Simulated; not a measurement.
# The cost of calculations on BPH5Cl

BPH5Cl has 8 atoms, and is taken here as neutral and with spin multiplicity 1. A geometry optimisation at the BHLYP/def2-SVP level (75 basis functions) took 46 s, on 1 thread of an Arm Neoverse V2.

Neighbour distances at the start include: B–Cl 1.75 Å, B–P 1.91 Å, P–H 1.41 to 1.42 Å, B–H 1.19 Å. No bond of normal length joins BPH3Cl and H2, which come within 2.35 Å. Geometry optimisation, run with an electronic-structure code. Settings: def2-SVP (75 functions). BHLYP took 46 s on 1 thread of an Arm Neoverse V2. Result: energy −829.10938 hartree, dipole 0.97 D.

Neighbour distances at the start include: B–Cl 1.76 Å, B–P 1.91 Å, P–H 1.43 to 1.44 Å, B–H 1.21 Å. No bond of normal length joins BPH3Cl and H2, which come within 2.34 Å. Geometry optimisation, computed with an electronic-structure code. Settings: def2-SVP (75 functions). PBE-D4 took 39 s on 1 thread of an Arm Neoverse V2. Result: energy −828.73017 hartree, dipole 0.90 D.

The BHLYP run was launched with `dft run input.yaml --threads 1 --pin off --max-ram 2048MiB --backend cpu --events-out ev --progress --plain --runs-dir out`.

Times are wall-clock times, each measured once on a host shared with other jobs, which makes it rough. The program was a development build of December 2026, and later builds may differ in speed. Unless noted, its times include a search for a lower state from other starts. The results hold for the settings shown, and need not be converged.
